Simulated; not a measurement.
# Timings for CH7NO2Si: PBE, CCSD(T) and more

CH7NO2Si has 12 atoms, and is taken here as neutral and with spin multiplicity 1. A run at the CCSD(T)/def2-TZVPP level (264 basis functions) needed 67 s, on 8 threads of an Intel Xeon Platinum 8259CL (Cascade Lake). Every run below took under five minutes.

Neighbour distances include: Si–O 1.64 to 1.65 Å, Si–N 1.71 Å, Si–C 1.85 Å, O–H 0.96 Å. The geometry need not be a minimum. Single points, computed with an electronic-structure code. Hardware for each run: 8 threads of an Intel Xeon Platinum 8259CL (Cascade Lake).

| Method | Basis | Energy (hartree) | Correlation energy (hartree) | HOMO–LUMO gap (eV) | Wall time | Notes |
| --- | --- | --- | --- | --- | --- | --- |
| BLYP-D4 | def2-TZVPP (264 functions) | −537.23696 | – | – | 1.4 s |  |
| PBE-D4 | def2-TZVPP (264 functions) | −536.86244 | – | – | 1.4 s |  |
| B97M-V | def2-TZVPP (264 functions) | −537.16634 | – | – | 4.4 s |  |
| r²SCAN-D4 | def2-TZVPP (264 functions) | −537.14334 | – | – | 2.3 s |  |
| HF | STO-3G (36 functions) | −528.57963 | – | – | 0.15 s |  |
| B3LYP-D4 | def2-TZVPP (264 functions) | −537.33423 | – | – | 1.9 s |  |
| PBE0-D4 | def2-TZVPP (264 functions) | −536.90402 | – | 8.24 | 2.2 s |  |
| ωB97M-V | def2-TZVPP (264 functions) | −537.18601 | – | – | 4.5 s |  |
| B2PLYP | def2-TZVPP (264 functions) | −536.99880 | – | – | 3.8 s | 9 frozen orbitals |
| MP2 | def2-QZVPP (508 functions) | −536.43463 | −1.07128 | – | 15 s | 9 frozen orbitals |
| RPA@PBE | def2-TZVPP (264 functions) | −536.86198 | −1.57641 | – | 3.9 s | 9 frozen orbitals |
| CCSD(T) | def2-TZVPP (264 functions) | −536.40410 | −1.06257 | – | 67 s | 9 frozen orbitals |

At the same numerical settings on the same kind of machine, B2PLYP/def2-TZVPP took about 2.8 times as long as PBE-D4/def2-TZVPP, RPA@PBE/def2-TZVPP about 2.9 times and CCSD(T)/def2-TZVPP about 49 times. No ratio to PBE-D4/def2-TZVPP is drawn for MP2/def2-QZVPP, since the runs differ in settings.

The CCSD(T)/def2-TZVPP run was launched with `dft run in.yaml --threads 8 --pin off --events-out ev --progress --plain --max-ram 19148MiB`.

Each time is the wall time of a single run on a shared host, where other jobs can slow it. The times of the program are those of a development build of December 2026. Unless noted, its times include a search for a lower state from other starts. Results belong to these settings; their convergence is not shown here.
